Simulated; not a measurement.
# Timings for C2H6AgS2: PBE, PBE0 and more

C2H6AgS2 has 11 atoms, and is taken here as neutral and with spin multiplicity 2. A run at the PBE0-D4/def2-SVPD level (176 basis functions) needed 3.6 s, on 8 threads of an Intel Xeon Platinum 8488C (Sapphire Rapids). Every run below took under a minute.

Neighbour distances: Ag–S 2.29 Å, C–S 1.81 Å, C–H 1.09 Å. Single points, computed with an electronic-structure code. Settings: unrestricted; core potential. Hardware for each run: 8 threads of an Intel Xeon Platinum 8488C (Sapphire Rapids).

| Method | Basis | Energy (hartree) | Wall time | Notes |
| --- | --- | --- | --- | --- |
| LDA | def2-TZVPPD | −1019.53532 | 6.1 s |  |
| PBE-D4 | def2-TZVPPD | −1022.85730 | 11 s |  |
| r²SCAN-D4 | def2-TZVPPD | −1023.23578 | 16 s |  |
| B3LYP-D4 | def2-TZVPPD | −1023.38840 | 9.3 s |  |
| PBE0-D4 | def2-SVPD (176 functions) | −1022.51019 | 3.6 s |  |
| ωB97M-V | def2-TZVPPD | −1023.09731 | 45 s |  |
| B2PLYP | def2-TZVPPD | −1022.85651 | 25 s | 12 frozen orbitals |

No ratio to PBE-D4/def2-TZVPPD is drawn for the higher levels, because of different settings or searches for a lower state.

The PBE0-D4/def2-SVPD run was launched with `dft run input.yaml --threads 8 --pin off --max-ram 22528MiB --backend cpu --events-out ev --progress --plain --runs-dir out`.

Each time is the wall time of a single run on a shared host, where other jobs can slow it. The times of the program are those of a development build of December 2026. Unless noted, its times include a search for a lower state from other starts. The results hold for the settings shown, and need not be converged.
